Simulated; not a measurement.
# C6H8Si: results and run times by method

C6H8Si (SMILES C#CC(C=C)=C[SiH3]) has 15 atoms, and is taken here as neutral and with spin multiplicity 1. A run at the CCSD(T)/def2-SVP level (142 basis functions) needed 14 s, on 2 threads of an Intel Xeon 6975P-C (Granite Rapids). Every run below took under a minute.

Neighbour distances: Si–C 1.87 Å, C–C 1.22 to 1.47 Å, Si–H 1.49 Å, C–H 1.07 to 1.10 Å. Single points, run with an electronic-structure code. Hardware for each run: 2 threads of an Intel Xeon 6975P-C (Granite Rapids).

| Method | Basis | Energy (hartree) | Correlation energy (hartree) | Wall time | Notes |
| --- | --- | --- | --- | --- | --- |
| MP2 | def2-TZVPP (340 functions) | −521.85263 | −1.06824 | 11 s | 11 frozen orbitals |
| CCSD(T) | def2-SVP (142 functions) | −521.41216 | −0.98523 | 14 s | 11 frozen orbitals |

No ratio is drawn from the two times, since the runs differ in settings.

Another geometry was used too. Neighbour distances: Si–C 1.88 Å, C–C 1.20 to 1.46 Å, Si–H 1.46 to 1.47 Å, C–H 1.05 to 1.08 Å. Single point, run with an electronic-structure code. Settings: def2-SVP (142 functions); no search from other starts. r²SCAN-D4 took 1.6 s on 2 threads of an Intel Xeon 6975P-C (Granite Rapids). Result: energy −522.38909 hartree, HOMO–LUMO gap 3.67 eV.

The CCSD(T)/def2-SVP run was launched with `dft run input.yaml --threads 2 --pin off --max-ram 5220MiB --events-out events.jsonl --progress --plain --runs-dir runs`.

Times are wall-clock times, each measured once on a host shared with other jobs, which makes it rough. The times of the program are those of a development build of December 2026. Unless noted, its times include a search for a lower state from other starts. Results belong to these settings; their convergence is not shown here.
